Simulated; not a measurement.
# How long does CCSD(T) take for CH2ClFMg?

CH2ClFMg (SMILES F[CH2][Mg][Cl]) has 6 atoms, and is taken here as neutral and with spin multiplicity 1. A run at the CCSD(T)/def2-TZVPP level (164 basis functions) needed 58 s, on 2 threads of an Arm Neoverse V2. Every run below took under a minute.

Neighbour distances: Mg–Cl 2.19 Å, Mg–C 2.10 Å, C–F 1.42 Å, C–H 1.10 Å. Single points, computed with an electronic-structure code. Settings: def2-TZVPP (164 functions). Each one ran with 2 threads of an Arm Neoverse V2.
- PBE-D4: 2.2 s; energy −799.09692 hartree
- r²SCAN-D4: 4.1 s; energy −799.43289 hartree
- B3LYP-D4: 2.5 s; energy −799.60105 hartree
- PBE0-D4: 2.3 s; energy −799.15588 hartree, HOMO–LUMO gap 6.10 eV
- ωB97M-V: 8.5 s; energy −799.47758 hartree
- CCSD(T) (8 frozen orbitals): 58 s; energy −798.57026 hartree, correlation energy −0.86555 hartree

At the same numerical settings on the same kind of machine, r²SCAN-D4 took about 1.9 times as long as PBE-D4, ωB97M-V about 3.9 times and CCSD(T) about 27 times.

The CCSD(T) run was launched with `dft run in.yaml --threads 2 --pin off --events-out ev --progress --plain --max-ram 4352MiB`.

Times are wall-clock times, each measured once on a host shared with other jobs, which makes it rough. The program was a development build of December 2026, and later builds may differ in speed. Unless noted, its times include a search for a lower state from other starts. Results belong to these settings; their convergence is not shown here.
